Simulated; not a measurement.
# What r²SCAN and MP2 cost for CAlFSi

CAlFSi has 4 atoms, and is taken here with a charge of +1 and with spin multiplicity 2. A run at the MP2/def2-TZVPP level (146 basis functions) needed 1.8 min, on 1 thread of an Intel Xeon at 2.5 GHz (Skylake/Cascade Lake). Every run below took under five minutes.

Neighbour distances: Si–F 1.58 Å, Si–C 1.68 Å, Al–C 1.88 Å. Single points, run with an electronic-structure code. Settings: unrestricted. Hardware for each run: 1 thread of an Intel Xeon at 2.5 GHz (Skylake/Cascade Lake).
- PBE0 (def2-TZVPD, 163 functions; also forces): 36 s; energy −669.18292 hartree
- MP2 (def2-TZVPP, 146 functions; 12 frozen orbitals): 1.8 min; energy −668.38463 hartree, correlation energy −0.49919 hartree
- CCSD(T) (def2-SVP, 64 functions; 12 frozen orbitals): 26 s; energy −667.96382 hartree, correlation energy −0.44868 hartree

No ratio to PBE0/def2-TZVPD is drawn for MP2/def2-TZVPP or CCSD(T)/def2-SVP, since the runs differ in settings. ⟨S²⟩ of the unrestricted determinant reaches 1.44, against 0.75 for a pure spin state. The T1 diagnostic reaches 0.075, so coupled cluster is less dependable here than usual.

Another geometry was used too. Neighbour distances: Si–F 1.56 Å, Si–C 1.73 Å, Al–C 1.94 Å. Single point, run with an electronic-structure code. Settings: def2-SVP (64 functions); unrestricted; no search from other starts. r²SCAN-D4 took 6.3 s on 1 thread of an Intel Xeon at 2.5 GHz (Skylake/Cascade Lake). Result: energy −669.07447 hartree.

The MP2/def2-TZVPP run was launched with `dft run input.yaml --threads 1 --pin off --max-ram 2610MiB --events-out events.jsonl --progress --plain --runs-dir runs`.

Times are wall-clock times, each measured once on a shared host, where other jobs can slow it. The times of the program are those of a development build of December 2026. Unless noted, its times include a search for a lower state from other starts. Results belong to these settings; their convergence is not shown here.
